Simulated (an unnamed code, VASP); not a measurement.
# What PBE and HSE06 cost for LuAl3

The system is a crystal of composition LuAl3. A run at the HSE06 level (4 atoms, 4×4×4 k mesh) finished in 34 min in VASP, with 1 MPI rank on an AMD EPYC 7R13 (Zen 3).

Cell: 4 atoms, space group Pm-3m, edges of 4.169 Å, angles of 90°, 18.11 Å³ per atom. Single points, computed with VASP 6.6.1. Settings: plane waves to 520 eV with PAW (Al, Lu); no spin polarisation.

| Method | k mesh | Gap (eV) | Pressure (GPa) | Wall time | Hardware |
| --- | --- | --- | --- | --- | --- |
| PBEsol | 6×6×6 | none | −0.9 | 20 s | 1 MPI rank, Intel Xeon Platinum 8488C (Sapphire Rapids) |
| r²SCAN | 4×4×4 | none | 0.2 | 71 s | 1 MPI rank, Intel Xeon Platinum 8375C (Ice Lake) |
| HSE06 | 4×4×4 | none | 2.7 | 34 min | 1 MPI rank, AMD EPYC 7R13 (Zen 3) |
| PBE0 | 4×4×4 | none | 2.3 | 36 min | 1 MPI rank, Intel Xeon Platinum 8375C (Ice Lake) |

No ratio to PBEsol is drawn for r²SCAN, HSE06 or PBE0, since the runs differ in hardware and settings. The times of r²SCAN, HSE06 and PBE0 include a first step with PBE, which took 14 s, 13 s and 20 s. A busy host probably lengthened the run of HSE06.

The starting cell is the same as above. Relaxations of cell and atoms, computed with the unnamed code. Settings: a 12×12×12 k mesh; no spin polarisation. Hardware for each run: 1 thread of an Arm Neoverse V2.

| Method | Basis | Relaxed volume (Å³/atom) | Gap (eV) |
| --- | --- | --- | --- |
| PBE | PAW, 420 eV | 18.36 | none |
| r²SCAN | PAW, 500 eV | 18.00 | none |

Each step of the HSE06 run was launched with `mpirun -np 1 vasp_std > vasp.out`.

Times are wall-clock times, each measured once on a shared host, where other jobs can slow it. The unnamed code was a development build of December 2026. Results belong to these settings; their convergence is not shown here.
